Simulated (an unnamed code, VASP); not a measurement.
# What PBE and r²SCAN cost for Ba2WNiO6

The system is a crystal of composition Ba2WNiO6. A run at the r²SCAN level (10 atoms, 7×7×7 k mesh) finished in 9.6 min in VASP, with 1 MPI rank on an Intel Xeon.

Starting cell: 10 atoms, space group Fm-3m, edges of 5.704 Å, angles of 60°, 13.12 Å³ per atom. Relaxation of cell and atoms, run with the unnamed code. Further output: populations. Settings: plane waves to 420 eV with PAW; a 4×4×4 k mesh; spin-polarised; PBE. Result: relaxed volume 13.41 Å³/atom, gap 1.14 eV, net moment 2.00 μB.

Another cell: 10 atoms, space group Fm-3m, edges of 5.746 Å, angles of 60°, 13.42 Å³ per atom. Single point with forces, stress and fields on a grid, computed with VASP 6.6.1. Settings: plane waves to 660 eV with PAW (Ba_sv, Ni, O, W_sv); a 7×7×7 k mesh; no spin polarisation. r²SCAN took 9.6 min with 1 MPI rank on an Intel Xeon. Result: no gap, pressure −1.7 GPa, largest force 0.150 eV/Å.

The time of r²SCAN includes a first step with PBE, which took 3.2 min.

Each step of the r²SCAN run was launched with `mpirun -np 1 vasp_std > vasp.out`.

Times are wall-clock times, each measured once on a host shared with other jobs, which makes it rough. The unnamed code was a development build of December 2026. Gaps are read on the k mesh, which can miss the band edges. The results hold for the settings shown, and need not be converged.
